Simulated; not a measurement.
# Timings for NaAlH2OICl: B97M-V, CCSD(T) and more

NaAlH2OICl has 7 atoms, and is taken here as neutral and with spin multiplicity 1. A run at the CCSD(T)/def2-SVP level (101 basis functions) needed 41 s, on 1 thread of an Intel Xeon at 2.5 GHz (Skylake/Cascade Lake). Every run below took under five minutes.

Neighbour distances include: Al–I 2.62 Å, Na–I 3.04 Å, Al–Cl 2.03 Å, Na–Al 2.76 Å. Single points, computed with an electronic-structure code. Settings: core potential. Each one ran with 1 thread of an Intel Xeon at 2.5 GHz (Skylake/Cascade Lake).
- B97M-V (def2-SVP, 101 functions): 28 s; energy −1238.69742 hartree
- B3LYP-D3(BJ) (def2-SVP, 101 functions): 11 s; energy −1239.10713 hartree
- ωB97X-V (def2-TZVPD, 241 functions): 88 s; energy −1239.18406 hartree
- RPA@PBE (def2-TZVPD, 241 functions; 16 frozen orbitals): 66 s; energy −1237.91785 hartree, correlation energy −1.69875 hartree
- CCSD(T) (def2-SVP, 101 functions; 16 frozen orbitals): 41 s; energy −1236.42560 hartree, correlation energy −0.55909 hartree

At the same numerical settings on the same kind of machine, B3LYP-D3(BJ)/def2-SVP took about 0.39 times as long as B97M-V/def2-SVP. A ratio under one can come from fewer iterations or a quieter host. No ratio to B97M-V/def2-SVP is drawn for ωB97X-V/def2-TZVPD, RPA@PBE/def2-TZVPD or CCSD(T)/def2-SVP, since the runs differ in settings.

The CCSD(T)/def2-SVP run was launched with `dft run input.yaml --threads 1 --pin off --max-ram 2610MiB --events-out events.jsonl --progress --plain --runs-dir runs`.

Times are wall-clock times, each measured once on a host shared with other jobs, which makes it rough. The times of the program are those of a development build of December 2026. Unless noted, its times include a search for a lower state from other starts. Results belong to these settings; their convergence is not shown here.
